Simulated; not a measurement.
# TaO2F: results and run times by method

The system is a crystal of composition TaO2F. A run at the HSE06 level (8 atoms, 4×4×2 k mesh) finished in 71 s, on 4 threads of an Intel Xeon at 2.7 GHz. Every run below took under five minutes.

Cell: 8 atoms, space group P4_2/mmc, edges of 3.943, 3.943 and 7.703 Å, angles of 90°, 14.97 Å³ per atom. Single points with forces, stress and bands on a path, run with an electronic-structure code. Settings: no spin polarisation. Each one ran with 4 threads of an Intel Xeon at 2.7 GHz.

| Method | Basis | k mesh | Gap (eV) | Pressure (GPa) | Wall time | Notes |
| --- | --- | --- | --- | --- | --- | --- |
| PBE | PAW, 420 eV | 6×6×4 | 2.19 | 4.6 | 7.8 s |  |
| r²SCAN | PAW, 500 eV | 6×6×4 | 2.57 | 0.0 | 9.0 s |  |
| HSE06 | PAW, 420 eV | 4×4×2 | 3.56 | −0.8 | 71 s | also fields on a grid |
| PBE0 | PAW, 420 eV | 4×4×2 | 4.32 | −0.8 | 68 s | also fields on a grid |

No ratio to PBE is drawn for r²SCAN, HSE06 or PBE0, since the runs differ in settings.

Starting cell: 8 atoms, space group P4_2/mmc, edges of 3.977, 3.977 and 7.760 Å, angles of 90°, 15.34 Å³ per atom. Relaxation of cell and atoms, run with an electronic-structure code. Settings: plane waves to 500 eV with PAW; a 6×6×4 k mesh; no spin polarisation. r²SCAN took 25 s on 4 threads of an Intel Xeon at 2.7 GHz. Result: relaxed volume 14.97 Å³/atom, gap 2.57 eV.

The HSE06 run was launched with `dft run input.yaml --threads 4 --pin off --max-ram 5529MiB --backend cpu --events-out ev --progress --plain --runs-dir out`.

Times are wall-clock times, each measured once on a shared host, where other jobs can slow it. The program was a development build of December 2026, and later builds may differ in speed. Gaps are read on the k mesh, which can miss the band edges. Results belong to these settings; their convergence is not shown here.
